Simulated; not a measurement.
# Timings for CHBrSn: HF and r²SCAN

CHBrSn (SMILES [CH]#[Sn][Br]) has 4 atoms, and is taken here as neutral and with spin multiplicity 1. A run at the r²SCAN-D4/def2-SVP level (77 basis functions) took 1.7 s, on 1 thread of an Arm Neoverse V2. Every run below took under ten seconds.

Neighbour distances: Sn–Br 2.52 Å, Sn–C 1.98 Å, C–H 1.09 Å. Single points, computed with an electronic-structure code. Each run used 1 thread of an Arm Neoverse V2.

| Method | Basis | Energy (hartree) | Wall time | Notes |
| --- | --- | --- | --- | --- |
| r²SCAN-D4 | def2-SVP (77 functions) | −2826.75961 | 1.7 s | no search from other starts; core potential |
| HF | STO-3G (51 functions) | −8545.78811 | 1.2 s |  |

No cost ratio is given, since the runs differ in settings.

The r²SCAN-D4/def2-SVP run was launched with `dft run input.yaml --threads 1 --pin off --max-ram 2610MiB --events-out events.jsonl --progress --plain --runs-dir runs`.

Each time is the wall time of a single run on a shared host, where other jobs can slow it. The program was a development build of December 2026, and later builds may differ in speed. Unless noted, its times include a search for a lower state from other starts. The results hold for the settings shown, and need not be converged.
